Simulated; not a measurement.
C4H6S: results and run times by method

C4H6S (SMILES SC12CC1C2) has 11 atoms, and is taken here as neutral and with spin multiplicity 1. A run at the r²SCAN-D4/def2-SVP level (104 basis functions) finished in 1.0 s, on 2 threads of an Intel Xeon 6975P-C (Granite Rapids). Every run below took under ten seconds.

Neighbour distances: C–S 1.76 Å, C–C 1.49 to 1.50 Å, S–H 1.34 Å, C–H 1.07 to 1.08 Å. Single points, computed with an electronic-structure code. Each run used 2 threads of an Intel Xeon 6975P-C (Granite Rapids).

Method     Basis                     Energy (hartree)  HOMO–LUMO gap (eV)  Wall time  Notes
r²SCAN-D4  def2-SVP (104 functions)  −553.78494        6.27                1.0 s      no search from other starts
HF         STO-3G (35 functions)     −546.18292        –                   0.16 s

No cost ratio is given, since the runs differ in settings.

The r²SCAN-D4/def2-SVP run was launched with:
    dft run input.yaml --threads 2 --pin off --max-ram 5220MiB --events-out events.jsonl --progress --plain --runs-dir runs

Each time is the wall time of a single run on a host shared with other jobs, which makes it rough. The times of the program are those of a development build of December 2026. Unless noted, its times include a search for a lower state from other starts. The results hold for the settings shown, and need not be converged.
